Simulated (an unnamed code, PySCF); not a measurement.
# AlH2OF3 at 4 levels of theory: results, times and hardware

AlH2OF3 has 7 atoms, and is taken here with a charge of +1 and with spin multiplicity 2.

Neighbour distances: Al–F 1.66 to 1.67 Å, Al–O 1.95 Å, O–H 0.97 Å. Single points, run with the unnamed code. Settings: def2-TZVP (173 functions); unrestricted; no search from other starts; started from an earlier run. Each one ran with 4 threads of an Arm Neoverse V2.

| Method | Energy (hartree) | Wall time |
| --- | --- | --- |
| PBE-D4 | −617.88688 | 3.3 s |
| r²SCAN-D4 | −618.19627 | 7.5 s |
| PBE0-D4 | −617.87706 | 6.5 s |

No ratio to PBE-D4 is drawn for r²SCAN-D4 or PBE0-D4, because of a start from an earlier run.

Another geometry was used too. Neighbour distances: Al–F 1.64 to 1.65 Å, Al–O 1.94 Å, O–H 0.97 Å. Single point, computed with PySCF 2.14.0. Settings: cc-pV(T+d)Z (187 functions); unrestricted; MP2 (9 frozen orbitals). Result: energy −617.21731 hartree, correlation energy −1.04414 hartree.

The MP2/cc-pV(T+d)Z run was launched with `OMP_NUM_THREADS=1 python input.py`.

Times are wall-clock times, each measured once on a shared host, where other jobs can slow it. The unnamed code was a development build of December 2026, and later builds may differ in speed. The results hold for the settings shown, and need not be converged.
